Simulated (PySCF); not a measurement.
# What PBE and CCSD(T) cost for NbHCl5F

NbHCl5F has 8 atoms, and is taken here as neutral and with spin multiplicity 1. A run at the CCSD(T)/def2-SVP level (140 basis functions) finished in 8.5 min in PySCF, on 2 threads of an Intel Xeon Platinum 8375C (Ice Lake). Every run below took under ten minutes.

Neighbour distances: Nb–Cl 2.24 to 2.64 Å, Nb–F 2.09 Å, Nb–H 2.35 Å, Cl–H 1.51 Å. The geometry comes from a search for a transition state. Single points, run with PySCF 2.14.0. Settings: density fitting; core potential. Hardware for each run: 2 threads of an Intel Xeon Platinum 8375C (Ice Lake).

| Method | Basis | Energy (hartree) | Correlation energy (hartree) | HOMO–LUMO gap (eV) | Dipole (D) | Wall time | Notes |
| --- | --- | --- | --- | --- | --- | --- | --- |
| PBE-D4 | def2-TZVPP (311 functions) | −2457.85406 | – | 2.77 | 0.87 | 66 s |  |
| SVWN5 | def2-TZVPP (311 functions) | −2450.73448 | – | 2.74 | 0.88 | 55 s |  |
| r²SCAN-D4 | def2-TZVPP (311 functions) | −2458.69748 | – | 3.09 | 0.88 | 86 s |  |
| B3LYP-D4 | def2-TZVPP (311 functions) | −2458.94039 | – | 4.29 | 0.91 | 45 s |  |
| PBE0-D4 | def2-TZVPP (311 functions) | −2457.97786 | – | 4.74 | 0.89 | 46 s |  |
| ωB97M-V | def2-TZVPP (311 functions) | −2458.59707 | – | 8.89 | 0.88 | 3.3 min |  |
| B2PLYP | def2-TZVPP (311 functions) | −2458.04813 | – | – | – | 52 s | 26 frozen orbitals |
| MP2 | def2-TZVPP (311 functions) | −2455.95254 | −1.72287 | – | – | 17 s | 26 frozen orbitals |
| CCSD(T) | def2-SVP (140 functions) | −2454.60053 | −1.30639 | – | – | 8.5 min | 26 frozen orbitals |

With matching settings and hardware, ωB97M-V/def2-TZVPP took about 3.0 times as long as PBE-D4/def2-TZVPP, B2PLYP/def2-TZVPP about 0.79 times and MP2/def2-TZVPP about 0.25 times. A ratio under one can come from fewer iterations or a quieter host. No ratio to PBE-D4/def2-TZVPP is drawn for CCSD(T)/def2-SVP, since the runs differ in settings.

The CCSD(T)/def2-SVP run was launched with `python input.py`.

Times are wall-clock times, each measured once on a shared host, where other jobs can slow it. Results belong to these settings; their convergence is not shown here.
